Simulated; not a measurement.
# How long does r²SCAN take for CH4NNaSi?

CH4NNaSi has 8 atoms, and is taken here as neutral and with spin multiplicity 1. A run at the r²SCAN-D4/def2-SVP level (81 basis functions) needed 1.7 s, on 2 threads of an Arm Neoverse V1.

Neighbour distances include: Na–Si 2.72 Å, Si–N 1.74 Å, Na–N 2.91 Å, C–N 1.25 Å. Single points, computed with an electronic-structure code. Hardware for each run: 2 threads of an Arm Neoverse V1.

| Method | Basis | Energy (hartree) | Wall time | Notes |
| --- | --- | --- | --- | --- |
| r²SCAN-D4 | def2-SVP (81 functions) | −546.68150 | 1.7 s | no search from other starts |
| HF | STO-3G (32 functions) | −538.85346 | 0.12 s |  |

No ratio is drawn from the two times, since the runs differ in settings.

The r²SCAN-D4/def2-SVP run was launched with `dft run input.yaml --threads 2 --pin off --max-ram 4350MiB --events-out events.jsonl --progress --plain --runs-dir runs`.

Times are wall-clock times, each measured once on a host shared with other jobs, which makes it rough. The program was a development build of December 2026, and later builds may differ in speed. Unless noted, its times include a search for a lower state from other starts. Results belong to these settings; their convergence is not shown here.
